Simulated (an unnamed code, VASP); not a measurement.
# The cost of calculations on RbPdI3

The system is a crystal of composition RbPdI3. A relaxation of cell and atoms at the r²SCAN+rVV10 level (10 atoms, 4×4×4 k mesh) needed 3.5 min in the unnamed code, on 4 threads of an Arm Neoverse V1.

Starting cell: 10 atoms, space group R-3, edges of 9.086 Å, angles of 48.8°, 38.93 Å³ per atom. Relaxation of cell and atoms, computed with the unnamed code. Settings: plane waves to 500 eV with PAW; a 4×4×4 k mesh; no spin polarisation. r²SCAN+rVV10 took 3.5 min on 4 threads of an Arm Neoverse V1. Result: relaxed volume 39.42 Å³/atom, no gap.

The cell is the same as at the start above. Single point with forces and stress, run with VASP 6.6.1. Settings: plane waves to 500 eV with PAW (I, Pd, Rb_sv); a 4×4×4 k mesh; no spin polarisation; PBEsol. Result: no gap, pressure 0.0 GPa, largest force 0.007 eV/Å.

The r²SCAN+rVV10 run was launched with `dft run input.yaml --threads 4 --pin off --max-ram 4608MiB --backend cpu --events-out ev --progress --plain --runs-dir out`.

Each time is the wall time of a single run on a shared host, where other jobs can slow it. The times of the unnamed code are those of a development build of December 2026. The results hold for the settings shown, and need not be converged.
